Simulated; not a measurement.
# Timings for C2H4NSi: PBE, CCSD(T) and more

C2H4NSi has 8 atoms, and is taken here with a charge of +1 and with spin multiplicity 1. A run at the CCSD(T)/def2-TZVPP level (191 basis functions) took 35 s, on 2 threads of an AMD EPYC 7R43 (Zen 3).

Neighbour distances include: Si–C 1.75 Å, C–N 1.31 Å, C–C 1.39 Å, N–H 1.01 Å. Single points, run with an electronic-structure code. Settings: def2-TZVPP (191 functions). Each run used 2 threads of an AMD EPYC 7R43 (Zen 3).

| Method | Energy (hartree) | Correlation energy (hartree) | HOMO–LUMO gap (eV) | Wall time | Notes |
| --- | --- | --- | --- | --- | --- |
| PBE-D4 | −422.29918 | – | – | 1.8 s |  |
| r²SCAN-D4 | −422.49952 | – | – | 3.4 s |  |
| B3LYP-D4 | −422.64260 | – | – | 2.8 s |  |
| PBE0-D4 | −422.32988 | – | 4.44 | 2.7 s |  |
| ωB97M-V | −422.53751 | – | – | 7.0 s |  |
| CCSD(T) | −421.87829 | −0.65769 | – | 35 s | 8 frozen orbitals |

At the same numerical settings on the same kind of machine, r²SCAN-D4 took about 1.9 times as long as PBE-D4, ωB97M-V about 3.9 times and CCSD(T) about 19 times.

The CCSD(T) run was launched with `dft run in.yaml --threads 2 --pin off --events-out ev --progress --plain --max-ram 4352MiB`.

Each time is the wall time of a single run on a host shared with other jobs, which makes it rough. The times of the program are those of a development build of December 2026. Unless noted, its times include a search for a lower state from other starts. Results belong to these settings; their convergence is not shown here.
